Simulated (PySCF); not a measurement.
# C5H5Nd: results and run times by method

C5H5Nd has 11 atoms, and is taken here with a charge of +2 and with spin multiplicity 1. A run at the B3LYP level (128 basis functions) took 9.2 s in PySCF, on 2 threads of an Arm Neoverse V1, building on an earlier run.

Neighbour distances: Nd–C 2.58 Å, C–C 1.42 Å, C–H 1.10 Å. Single points with forces, run with PySCF 2.14.0. Settings: Nd lcecp-1-SVP with ECP49, C def2-SVP, H def2-SVP (128 functions); density fitting; 3 f electrons in the core, outside the multiplicity; started from an earlier run. Hardware for each run: 2 threads of an Arm Neoverse V1.

| Method | Energy (hartree) | HOMO–LUMO gap (eV) | Wall time |
| --- | --- | --- | --- |
| HF | −225.04095 | 9.82 | 5.0 s |
| B3LYP | −226.72001 | 4.21 | 9.2 s |

No ratio is drawn from the two times, because of a start from an earlier run.

The B3LYP run was launched with `OMP_NUM_THREADS=2 python run.py`.

Each time is the wall time of a single run on a host shared with other jobs, which makes it rough. The results hold for the settings shown, and need not be converged.
